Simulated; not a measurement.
# CH3ClF2MoO2: results and run times by method

CH3ClF2MoO2 (SMILES C[O][Mo](=[O])([F])([F])[Cl]) has 10 atoms, and is taken here as neutral and with spin multiplicity 1. A run at the CCSD(T)/def2-SVP level (134 basis functions) finished in 48 s, on 4 threads of an Arm Neoverse V1. Every run below took under a minute.

Neighbour distances include: Mo–Cl 2.30 Å, Mo–F 1.85 Å, Mo–O 1.65 to 1.83 Å, C–O 1.40 Å. Single points, run with an electronic-structure code. Settings: core potential. Each run used 4 threads of an Arm Neoverse V1.

| Method | Basis | Energy (hartree) | Correlation energy (hartree) | HOMO–LUMO gap (eV) | Dipole (D) | Wall time | Notes |
| --- | --- | --- | --- | --- | --- | --- | --- |
| BLYP-D4 | def2-TZVPP (295 functions) | −918.83407 | – | 3.01 | – | 4.7 s |  |
| revPBE-D4 | def2-TZVPP (295 functions) | −918.75255 | – | 3.07 | – | 4.0 s |  |
| B97M-V | def2-TZVPP (295 functions) | −918.64051 | – | 3.43 | – | 20 s |  |
| r²SCAN-D4 | def2-TZVPP (295 functions) | −918.71618 | – | 3.34 | 3.93 | 10 s | also forces |
| BHLYP-D4 | def2-TZVPP (295 functions) | −918.53356 | – | 7.24 | – | 7.0 s |  |
| HSE06-D4 | def2-TZVPP (295 functions) | −918.27045 | – | 4.34 | – | 7.0 s |  |
| PBE0-D4 | def2-TZVPP (295 functions) | −918.29554 | – | 5.12 | – | 6.5 s |  |
| PBE-QIDH | def2-TZVPP (295 functions) | −918.09145 | – | – | – | 13 s | 10 frozen orbitals |
| MP2 | def2-TZVPP (295 functions) | −917.50862 | −1.96494 | – | – | 8.5 s | 10 frozen orbitals |
| RPA@PBE | def2-TZVPP (295 functions) | −918.28108 | −2.86742 | – | – | 14 s | 10 frozen orbitals |
| CCSD(T) | def2-SVP (134 functions) | −916.36621 | −1.50830 | – | – | 48 s | 10 frozen orbitals |

At the same numerical settings on the same kind of machine, PBE-QIDH/def2-TZVPP took about 2.8 times as long as BLYP-D4/def2-TZVPP, MP2/def2-TZVPP about 1.8 times and RPA@PBE/def2-TZVPP about 3.0 times. No ratio to BLYP-D4/def2-TZVPP is drawn for r²SCAN-D4/def2-TZVPP or CCSD(T)/def2-SVP, since the runs differ in settings.

The CCSD(T)/def2-SVP run was launched with `dft run in.yaml --threads 4 --pin off --events-out ev --progress --plain --max-ram 11315MiB`.

Times are wall-clock times, each measured once on a shared host, where other jobs can slow it. The times of the program are those of a development build of December 2026. Unless noted, its times include a search for a lower state from other starts. The results hold for the settings shown, and need not be converged.
